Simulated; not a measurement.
# What PBE and r²SCAN cost for FeCo3

The system is a crystal of composition FeCo3. A relaxation of cell and atoms at the r²SCAN+rVV10 level (4 atoms, 16×16×6 k mesh) needed 29 min, on 1 thread of an Intel Xeon at 2.5 GHz (Skylake/Cascade Lake).

Starting cell: 4 atoms, space group P4/mmm, edges of 2.466, 2.466 and 7.063 Å, angles of 90°, 10.74 Å³ per atom. Relaxations of cell and atoms, run with an electronic-structure code. Further output: populations. Settings: a 16×16×6 k mesh; spin-polarised. Each one ran with 1 thread of an Intel Xeon at 2.5 GHz (Skylake/Cascade Lake).

| Method | Basis | Relaxed volume (Å³/atom) | Gap (eV) | Net moment (μB) | Wall time |
| --- | --- | --- | --- | --- | --- |
| LDA | PAW, 420 eV | 10.17 | none | 6.64 | 18 min |
| PBE | PAW, 420 eV | 11.14 | none | 7.45 | 15 min |
| r²SCAN+rVV10 | PAW, 500 eV | 10.97 | none | 8.19 | 29 min |

No ratio to PBE is drawn for r²SCAN+rVV10, since the runs differ in settings.

The r²SCAN+rVV10 run was launched with `dft run input.yaml --threads 1 --pin off --max-ram 2560MiB --backend cpu --events-out ev --progress --plain --runs-dir out`.

Each time is the wall time of a single run on a host shared with other jobs, which makes it rough. The program was a development build of December 2026, and later builds may differ in speed. With spin, its times can include a search for a lower state. Some runs may not have reached the lowest state. The results hold for the settings shown, and need not be converged.
